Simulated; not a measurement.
# How long does r²SCAN take for MgSiHO2?

MgSiHO2 has 5 atoms, and is taken here with a charge of −1 and with spin multiplicity 3, which need not be its ground state. A run at the r²SCAN-D4/def2-SVPD level (99 basis functions) finished in 12 s, on 1 thread of an AMD EPYC (Zen 3). Every run below took under a minute.

Neighbour distances: Mg–Si 2.58 Å, Si–O 1.55 Å, Mg–O 2.50 to 2.52 Å. No bond of normal length joins MgSiO2 and H, which come within 2.25 Å. Single points, run with an electronic-structure code. Settings: unrestricted. Each one ran with 1 thread of an AMD EPYC (Zen 3).
- r²SCAN-D4 (def2-SVPD, 99 functions; no search from other starts): 12 s; energy −640.27523 hartree
- HF (STO-3G, 29 functions): 3.3 s; energy −630.54172 hartree

No ratio is drawn from the two times, since the runs differ in settings.

The r²SCAN-D4/def2-SVPD run was launched with `dft run input.yaml --threads 1 --pin off --max-ram 2610MiB --events-out events.jsonl --progress --plain --runs-dir runs`.

Times are wall-clock times, each measured once on a shared host, where other jobs can slow it. The program was a development build of December 2026, and later builds may differ in speed. Unless noted, its times include a search for a lower state from other starts. The results hold for the settings shown, and need not be converged.
